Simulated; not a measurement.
# The cost of calculations on Si3H2OF

Si3H2OF (SMILES F[SiH]1O[Si]=[SiH]1) has 7 atoms, and is taken here as neutral and with spin multiplicity 2. A run at the CCSD(T)/def2-SVP level (92 basis functions) needed 9.9 s, on 2 threads of an Intel Xeon 6975P-C (Granite Rapids). Every run below took under a minute.

Neighbour distances: Si–Si 2.33 to 2.43 Å, Si–F 1.62 Å, Si–O 1.70 Å, Si–H 1.49 to 1.50 Å. Single points, run with an electronic-structure code. Settings: unrestricted. Each one ran with 2 threads of an Intel Xeon 6975P-C (Granite Rapids).

| Method | Basis | Energy (hartree) | Correlation energy (hartree) | Dipole (D) | Wall time | Notes |
| --- | --- | --- | --- | --- | --- | --- |
| PBE0 | def2-TZVPD (227 functions) | −1044.37885 | – | 2.05 | 9.9 s | also forces |
| MP2 | def2-TZVPP (216 functions) | −1043.22390 | −0.78112 | – | 7.8 s | 17 frozen orbitals |
| CCSD(T) | def2-SVP (92 functions) | −1042.56778 | −0.66892 | – | 9.9 s | 17 frozen orbitals |

No ratio to PBE0/def2-TZVPD is drawn for MP2/def2-TZVPP or CCSD(T)/def2-SVP, since the runs differ in settings. ⟨S²⟩ of the unrestricted determinant reaches 0.98, against 0.75 for a pure spin state.

Another geometry was used too. Neighbour distances: Si–Si 2.30 to 2.32 Å, Si–F 1.63 Å, Si–O 1.65 to 1.68 Å, Si–H 1.45 to 1.50 Å. Single point, computed with an electronic-structure code. Settings: def2-SVP (92 functions); unrestricted; no search from other starts. r²SCAN-D4 took 2.0 s on 2 threads of an Intel Xeon 6975P-C (Granite Rapids). Result: energy −1044.21380 hartree.

The CCSD(T)/def2-SVP run was launched with `dft run input.yaml --threads 2 --pin off --max-ram 4350MiB --events-out events.jsonl --progress --plain --runs-dir runs`.

Each time is the wall time of a single run on a shared host, where other jobs can slow it. The program was a development build of December 2026, and later builds may differ in speed. Unless noted, its times include a search for a lower state from other starts. The results hold for the settings shown, and need not be converged.
